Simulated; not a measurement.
What LDA and MP2 cost for Mo4N4

Mo4N4 has 8 atoms, and is taken here as neutral and with spin multiplicity 1. A run at the MP2/def2-TZVP level (284 basis functions) finished in 87 s, on 4 threads of an Arm Neoverse V1, building on an earlier run. Every run below took under five minutes.

Neighbour distances: Mo–Mo 2.23 to 3.55 Å, Mo–N 1.89 to 2.48 Å, N–N 1.18 to 1.24 Å. Single points, computed with an electronic-structure code. Settings: def2-TZVP (284 functions); no search from other starts; core potential; started from an earlier run. Each run used 4 threads of an Arm Neoverse V1.

Method     Energy (hartree)  Correlation energy (hartree)  HOMO–LUMO gap (eV)  Wall time  Notes
LDA        −489.80287        –                             0.24                4.1 s
revPBE-D4  −492.16846        –                             0.32                7.5 s
r²SCAN-D4  −491.92858        –                             0.45                15 s
PBE0-D4    −491.55210        –                             1.63                21 s
MP2        −490.61487        −3.10443                      –                   87 s       4 frozen orbitals

No ratio to LDA is drawn for r²SCAN-D4, PBE0-D4 or MP2, because of a start from an earlier run.

The MP2 run was launched with:
    dft run in.yaml --threads 4 --pin off --events-out ev --progress --plain --max-ram 4787MiB

Each time is the wall time of a single run on a host shared with other jobs, which makes it rough. The program was a development build of December 2026, and later builds may differ in speed. The results hold for the settings shown, and need not be converged.
